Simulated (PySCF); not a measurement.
# The cost of calculations on C6H9ClS

C6H9ClS (SMILES C=CC(C)=C(Cl)SC) has 17 atoms, and is taken here as neutral and with spin multiplicity 1. An NMR calculation at the PBE0/pcSseg-1 level (195 basis functions) finished in 92 s in PySCF, on 1 thread of an Arm Neoverse N1.

Neighbour distances: C–Cl 1.73 Å, C–S 1.77 to 1.81 Å, C–C 1.33 to 1.50 Å, C–H 1.08 to 1.09 Å. NMR calculations, computed with PySCF 2.14.0 (with in-house routines). Settings: density fitting. Each one ran with 1 thread of an Arm Neoverse N1.
- revPBE (6-31G*, 138 functions): 48 s; mean C shielding 106.5 ppm, mean H shielding 29.17 ppm, HOMO–LUMO gap 3.29 eV
- PBE0 (pcSseg-1, 195 functions; continuum solvent, chloroform): 92 s; mean C shielding 90.6 ppm, mean H shielding 28.08 ppm, HOMO–LUMO gap 5.00 eV

No ratio is drawn from the two times, since the runs differ in settings.

Times are wall-clock times, each measured once on a host shared with other jobs, which makes it rough. The results hold for the settings shown, and need not be converged.
